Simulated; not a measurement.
# How long does CCSD(T) take for InH3S2?

InH3S2 has 6 atoms, and is taken here with a charge of +1 and with spin multiplicity 2. A run at the CCSD(T)/def2-QZVPP level (312 basis functions) finished in 20 s, on one NVIDIA H100 GPU and 2 threads of an AMD EPYC 7R13 (Zen 3). Every run below took under a minute.

Neighbour distances: In–S 2.38 Å, In–H 1.70 Å, S–H 1.34 Å. Single points, run with an electronic-structure code. Settings: unrestricted; core potential.

| Method | Basis | Energy (hartree) | Correlation energy (hartree) | Wall time | Hardware | Notes |
| --- | --- | --- | --- | --- | --- | --- |
| PBE-D4 | def2-TZVPP (176 functions) | −987.73907 | – | 8.0 s | 2 threads, AMD EPYC 7R13 (Zen 3) |  |
| r²SCAN-D4 | def2-TZVPP (176 functions) | −988.09211 | – | 16 s | 2 threads, AMD EPYC 7R13 (Zen 3) |  |
| B3LYP-D4 | def2-TZVPP (176 functions) | −988.18265 | – | 8.0 s | 2 threads, AMD EPYC 7R13 (Zen 3) |  |
| PBE0-D4 | def2-TZVPP (176 functions) | −987.79308 | – | 7.5 s | 2 threads, AMD EPYC 7R13 (Zen 3) |  |
| ωB97M-V | def2-TZVPP (176 functions) | −987.95090 | – | 45 s | 2 threads, AMD EPYC 7R13 (Zen 3) |  |
| B2PLYP | def2-TZVPP (176 functions) | −987.59391 | – | 28 s | 2 threads, AMD EPYC 7R13 (Zen 3) | 14 frozen orbitals |
| CCSD(T) | def2-TZVPP (176 functions) | −986.46203 | −0.66844 | 4.6 s | 1 × NVIDIA H100 + 2 threads, AMD EPYC 7R13 (Zen 3) | 14 frozen orbitals |
| CCSD(T) | def2-QZVPP (312 functions) | −986.68106 | −0.86333 | 20 s | 1 × NVIDIA H100 + 2 threads, AMD EPYC 7R13 (Zen 3) | 14 frozen orbitals |

No ratio to PBE-D4/def2-TZVPP is drawn for the higher levels, because of different hardware or settings or searches for a lower state.

The CCSD(T)/def2-QZVPP run was launched with `dft run in.yaml --threads 2 --pin off --events-out ev --progress --plain --max-ram 22528MiB --backend cuda --devices 0, --max-vram 18GiB`.

Each time is the wall time of a single run on a shared host, where other jobs can slow it. Other jobs may have used the GPU too. The program was a development build of December 2026, and later builds may differ in speed. Unless noted, its times include a search for a lower state from other starts. The results hold for the settings shown, and need not be converged.
